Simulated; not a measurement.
# SnGeSiH6 at 2 levels of theory: results, times and hardware

SnGeSiH6 has 9 atoms, and is taken here as neutral and with spin multiplicity 1. A run at the r²SCAN-D4/def2-SVP level (106 basis functions) took 2.6 s, on 2 threads of an AMD EPYC 7R43 (Zen 3). Every run below took under ten seconds.

Neighbour distances: Sn–Si 2.67 Å, Ge–H 1.61 Å, Si–H 1.51 to 1.52 Å. No bond of normal length joins its 5 pieces, which come within 2.11 Å. Single points, run with an electronic-structure code. Each run used 2 threads of an AMD EPYC 7R43 (Zen 3).
- r²SCAN-D4 (def2-SVP, 106 functions; no search from other starts; core potential): 2.6 s; energy −2583.86362 hartree, HOMO–LUMO gap 0.80 eV
- HF (STO-3G, 60 functions): 1.1 s; energy −8303.67978 hartree

No ratio is drawn from the two times, since the runs differ in settings.

The r²SCAN-D4/def2-SVP run was launched with `dft run input.yaml --threads 2 --pin off --max-ram 4350MiB --events-out events.jsonl --progress --plain --runs-dir runs`.

Each time is the wall time of a single run on a shared host, where other jobs can slow it. The program was a development build of December 2026, and later builds may differ in speed. Unless noted, its times include a search for a lower state from other starts. The results hold for the settings shown, and need not be converged.
